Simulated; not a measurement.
# How long does CCSD(T) take for CH4N2SSi?

CH4N2SSi (SMILES N=C1N[SiH2]S1) has 9 atoms, and is taken here as neutral and with spin multiplicity 1. A run at the CCSD(T)/def2-TZVPP level (233 basis functions) needed 85 s, on 4 threads of an Arm Neoverse V1. Every run below took under five minutes.

Neighbour distances include: Si–S 2.13 Å, C–S 1.83 Å, Si–N 1.73 Å, C–N 1.25 to 1.38 Å. Single points, run with an electronic-structure code. Hardware for each run: 4 threads of an Arm Neoverse V1.

| Method | Basis | Energy (hartree) | Correlation energy (hartree) | HOMO–LUMO gap (eV) | Dipole (D) | Wall time | Notes |
| --- | --- | --- | --- | --- | --- | --- | --- |
| PBE-D4 | def2-TZVPP (233 functions) | −837.33336 | – | 4.60 | 2.07 | 2.8 s | also forces |
| r²SCAN-D4 | def2-TZVPP (233 functions) | −837.68751 | – | 5.17 | 2.21 | 4.9 s | also forces |
| PBE0-D4 | def2-TZVPP (233 functions) | −837.39491 | – | 6.65 | – | 4.0 s |  |
| ωB97M-V | def2-TZVPP (233 functions) | −837.72601 | – | 10.53 | 2.33 | 11 s | also forces |
| ωB97X-V | def2-TZVPP (233 functions) | −837.66410 | – | 10.96 | – | 8.0 s |  |
| B2PLYP | def2-TZVPP (233 functions) | −837.45287 | – | – | – | 4.7 s | 13 frozen orbitals |
| MP2 | def2-QZVPP (431 functions) | −836.61468 | −0.91332 | – | – | 25 s | 13 frozen orbitals |
| CCSD(T) | def2-TZVPP (233 functions) | −836.59982 | −0.92544 | – | – | 85 s | 13 frozen orbitals |

At the same numerical settings on the same kind of machine, r²SCAN-D4/def2-TZVPP took about 1.8 times as long as PBE-D4/def2-TZVPP, and ωB97M-V/def2-TZVPP about 3.8 times. No ratio to PBE-D4/def2-TZVPP is drawn for the other higher levels, since the runs differ in settings.

The CCSD(T)/def2-TZVPP run was launched with `dft run in.yaml --threads 4 --pin off --events-out ev --progress --plain --max-ram 10444MiB`.

Each time is the wall time of a single run on a host shared with other jobs, which makes it rough. The times of the program are those of a development build of December 2026. Unless noted, its times include a search for a lower state from other starts. Results belong to these settings; their convergence is not shown here.
